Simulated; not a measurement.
# Timings for Ta7BO20: PBEsol, HSE06 and more

The system is a supercell of composition Ta7BO20 with a charge of −1 per cell. A run at the HSE06 level (28 atoms, 1×1×1 shifted k mesh) took 74 s, on 8 threads of an Intel Xeon Platinum 8259CL (Cascade Lake), building on an earlier run. Every run below took under five minutes.

Cell: 28 atoms, edges of 12.505, 6.727 and 13.272 Å, angles of 68.6°, 30.1° and 81.3°, 17.42 Å³ per atom. Single points with forces, run with an electronic-structure code. Settings: a 1×1×1 shifted k mesh; spin-polarised; total moment held. Each run used 8 threads of an Intel Xeon Platinum 8259CL (Cascade Lake).

| Method | Basis | Gap (eV) | Largest force (eV/Å) | Net moment (μB) | Wall time | Notes |
| --- | --- | --- | --- | --- | --- | --- |
| PBEsol | PAW (an earlier set), 550 eV | 0.96 | 0.018 | 1.00 | 8.8 s |  |
| r²SCAN | PAW (an earlier set), 500 eV | 2.11 | 0.447 | 1.00 | 15 s |  |
| HSE06 | PAW (an earlier set), 420 eV | 3.59 | 0.808 | 1.00 | 74 s | started from an earlier run; also populations, field gradients and analysis of states |

No ratio to PBEsol is drawn for r²SCAN or HSE06, since the runs differ in settings.

The HSE06 run was launched with `dft run input.yaml --threads 8 --pin off --max-ram 18841MiB --backend cpu --events-out ev --progress --plain --runs-dir out`.

Times are wall-clock times, each measured once on a host shared with other jobs, which makes it rough. The program was a development build of December 2026, and later builds may differ in speed. With spin, its times can include a search for a lower state. Gaps lie between the cell's highest filled and lowest empty level on the k mesh. The 1×1×1 mesh is coarse, and a denser one would cost more. Results belong to these settings; their convergence is not shown here.
